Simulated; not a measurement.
# The cost of calculations on Pt3H3

Pt3H3 has 6 atoms, and is taken here with a charge of +1 and with spin multiplicity 3, which need not be its ground state. A run at the PBE0-D4/def2-TZVP level (138 basis functions) took 21 s, on 4 threads of an Intel Xeon Platinum 8259CL (Cascade Lake). Every run below took under a minute.

Neighbour distances: Pt–Pt 2.44 to 2.63 Å, Pt–H 1.53 to 1.56 Å. Single points, run with an electronic-structure code. Settings: def2-TZVP (138 functions); unrestricted; no search from other starts; core potential. Each one ran with 4 threads of an Intel Xeon Platinum 8259CL (Cascade Lake).
- PBE-D4 (started from an earlier run): 11 s; energy −359.68690 hartree
- r²SCAN-D4 (started from an earlier run): 19 s; energy −359.69995 hartree
- PBE0-D4: 21 s; energy −359.49524 hartree

No ratio to PBE-D4 is drawn for r²SCAN-D4 or PBE0-D4, because of different settings or a start from an earlier run.

The PBE0-D4 run was launched with `dft run in.yaml --threads 4 --pin off --events-out ev --progress --plain --max-ram 3916MiB`.

Each time is the wall time of a single run on a shared host, where other jobs can slow it. The program was a development build of December 2026, and later builds may differ in speed. Results belong to these settings; their convergence is not shown here.
